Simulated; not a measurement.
Timings for CaCd15F32: r²SCAN and HSE06

The system is a periodic cell of composition CaCd15F32. A run at the HSE06 level (96 atoms, 1×1×1 k mesh) finished in 35 s, on one NVIDIA GB200 GPU and 8 threads of an Arm Neoverse V2. Every run below took under a minute.

Cell: 96 atoms, space group Cmmm, edges of 10.773 Å, angles of 90°, 13.03 Å³ per atom. Single points with forces, populations and analysis of states, run with an electronic-structure code. Settings: a 1×1×1 k mesh; no spin polarisation. Each run used one NVIDIA GB200 GPU and 8 threads of an Arm Neoverse V2.

Method  Basis        Gap (eV)  Largest force (eV/Å)  Wall time
r²SCAN  PAW, 500 eV  3.91      0.041                 4.7 s
HSE06   PAW, 420 eV  5.34      0.029                 35 s

No ratio is drawn from the two times, since the runs differ in settings.

The HSE06 run was launched with:
    dft run in.yaml --threads 8 --pin off --max-ram 118750MiB --runs-dir r --events-out ev --progress --plain --backend cuda --devices 0, --max-vram 170GiB

Each time is the wall time of a single run on a host shared with other jobs, which makes it rough. Other jobs may have used the GPU too. The times of the program are those of a development build of December 2026. Gaps are read on the k mesh, which can miss the band edges. Results belong to these settings; their convergence is not shown here.
